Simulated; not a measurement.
H4TeSe: results and run times by method

H4TeSe (SMILES [SeH2].[TeH2]) has 6 atoms, and is taken here as neutral and with spin multiplicity 1. A run at the CCSD(T)/def2-TZVPPD level (184 basis functions) needed 17 s, on 4 threads of an AMD EPYC 9R45 (Zen 5).

Neighbour distances: Te–H 1.66 Å, Se–H 1.47 Å. No bond of normal length joins H2Se and H2Te, which come within 3.00 Å. Single points, run with an electronic-structure code. Settings: core potential. Each one ran with 4 threads of an AMD EPYC 9R45 (Zen 5).

Method     Basis                        Energy (hartree)  Correlation energy (hartree)  Wall time  Notes
BLYP-D4    def2-TZVPPD (184 functions)  −2671.94736       –                             0.60 s
PBE-D4     def2-TZVPPD (184 functions)  −2671.58951       –                             0.50 s
B97M-V     def2-TZVPPD (184 functions)  −2671.51636       –                             1.6 s
r²SCAN-D4  def2-TZVPPD (184 functions)  −2672.05311       –                             0.90 s
B3LYP-D4   def2-TZVPPD (184 functions)  −2672.10300       –                             0.75 s
HSE06-D4   def2-TZVPPD (184 functions)  −2671.68795       –                             0.80 s
ωB97M-V    def2-TZVPPD (184 functions)  −2671.78098       –                             2.1 s
B2PLYP     def2-TZVPPD (184 functions)  −2671.40276       –                             1.3 s      13 frozen orbitals
MP2        def2-QZVPPD (321 functions)  −2670.44045       −1.23452                      3.1 s      13 frozen orbitals
CCSD(T)    def2-TZVPPD (184 functions)  −2669.95235       −0.79550                      17 s       13 frozen orbitals

On like hardware and at like settings, ωB97M-V/def2-TZVPPD took about 1.3 times as long as B97M-V/def2-TZVPPD, B2PLYP/def2-TZVPPD about 0.79 times and CCSD(T)/def2-TZVPPD about 10 times. A ratio under one can come from fewer iterations or a quieter host. No ratio to B97M-V/def2-TZVPPD is drawn for B3LYP-D4/def2-TZVPPD, HSE06-D4/def2-TZVPPD or MP2/def2-QZVPPD, because of different settings or a very short run.

The CCSD(T)/def2-TZVPPD run was launched with:
    dft run in.yaml --threads 4 --pin off --events-out ev --progress --plain --max-ram 9574MiB

Each time is the wall time of a single run on a shared host, where other jobs can slow it. The times of the program are those of a development build of December 2026. Unless noted, its times include a search for a lower state from other starts. The results hold for the settings shown, and need not be converged.
